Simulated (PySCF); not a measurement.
# What OPBE and PBE0 cost for C5H2Cl2O2

C5H2Cl2O2 (SMILES O=C(Cl)c1ccc(Cl)o1) has 11 atoms, and is taken here as neutral and with spin multiplicity 1. An NMR calculation at the PBE0/pcSseg-1 level (177 basis functions) finished in 62 s in PySCF, on 1 thread of an Intel Xeon at 2.5 GHz.

Neighbour distances: C–Cl 1.69 to 1.76 Å, C–O 1.19 to 1.36 Å, C–C 1.37 to 1.44 Å, C–H 1.07 Å. NMR calculations, computed with PySCF 2.14.0 (with in-house routines). Settings: density fitting. Hardware for each run: 1 thread of an Intel Xeon at 2.5 GHz.

| Method | Basis | Mean C shielding (ppm) | Mean H shielding (ppm) | HOMO–LUMO gap (eV) | Wall time | Notes |
| --- | --- | --- | --- | --- | --- | --- |
| OPBE | aug-cc-pVDZ (233 functions) | 66.4 | 24.76 | 3.37 | 2.9 min | also field gradients and a triplet excitation |
| PBE0 | pcSseg-1 (177 functions) | 43.1 | 24.50 | 5.22 | 62 s | also field gradients |
| ωB97X | pcSseg-1 (177 functions) | 44.4 | 24.56 | 9.40 | 80 s |  |

No ratio to OPBE/aug-cc-pVDZ is drawn for PBE0/pcSseg-1 or ωB97X/pcSseg-1, since the runs differ in settings.

Each time is the wall time of a single run on a shared host, where other jobs can slow it. The results hold for the settings shown, and need not be converged.
